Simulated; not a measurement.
# AlSnH3SO at 3 levels of theory: results, times and hardware

AlSnH3SO (SMILES [AlH2][O][Sn]#[SH]) has 7 atoms, and is taken here as neutral and with spin multiplicity 1. A run at the CCSD(T)/def2-SVP level (91 basis functions) finished in 6.3 s, on 1 thread of an Intel Xeon 6975P-C (Granite Rapids). Every run below took under ten seconds.

Neighbour distances include: Sn–S 2.49 Å, Sn–O 2.00 Å, Al–O 1.70 Å, S–H 1.35 Å. Single points, computed with an electronic-structure code. Settings: core potential. Each one ran with 1 thread of an Intel Xeon 6975P-C (Granite Rapids).

| Method | Basis | Energy (hartree) | Correlation energy (hartree) | Wall time | Notes |
| --- | --- | --- | --- | --- | --- |
| MP2 | def2-TZVPP (207 functions) | −930.37866 | −0.80244 | 6.0 s | 15 frozen orbitals |
| CCSD(T) | def2-SVP (91 functions) | −929.77377 | −0.52660 | 6.3 s | 15 frozen orbitals |

No cost ratio is given, since the runs differ in settings.

Another geometry was used too. Neighbour distances include: Sn–S 2.43 Å, Sn–O 2.07 Å, Al–O 1.66 Å, S–H 1.33 Å. Single point, computed with an electronic-structure code. Settings: def2-SVP (91 functions); no search from other starts; core potential. r²SCAN-D4 took 1.3 s on 1 thread of an Intel Xeon 6975P-C (Granite Rapids). Result: energy −931.77039 hartree.

The CCSD(T)/def2-SVP run was launched with `dft run input.yaml --threads 1 --pin off --max-ram 2610MiB --events-out events.jsonl --progress --plain --runs-dir runs`.

Each time is the wall time of a single run on a shared host, where other jobs can slow it. The program was a development build of December 2026, and later builds may differ in speed. Unless noted, its times include a search for a lower state from other starts. Results belong to these settings; their convergence is not shown here.
